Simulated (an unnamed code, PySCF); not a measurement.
```xyz
10

Al   -1.0999    0.3319   -0.6601
H    -0.8787   -1.1490   -0.1369
H    -1.1538    0.4109   -2.2622
H    -2.1920    1.0689    0.2487
H     1.0479    0.1800    0.3592
O     0.6460    0.9658   -0.1284
H     0.3434   -1.2202    0.6152
O     1.0765   -1.0181    0.9038
H     1.1617    1.4132   -0.8105
H     1.0489   -0.9834    1.8714
```

These are results of PBE0/def2-SVP (PySCF 2.14), not measurements.

[The picture that belongs here is missing.]

AlH$_{5}$O···H$_{2}$O. The HOMO at ±0.1 Å⁻³ᐟ² (orange and purple are the two phases), seen across its widest extent.

**Where does this orbital lie, and at what energy?**

By Hirshfeld shares it lies mainly on H4 (40 %), Al1 (35 %), H3 (15 %) and H2 (5 %). Its energy is −7.34 eV.

The PBE0-D4/def2-TZVP run behind this (10 atoms in its input) took 31 s of wall time on 2 threads (processor not recorded). The program was a development build of the unnamed code.
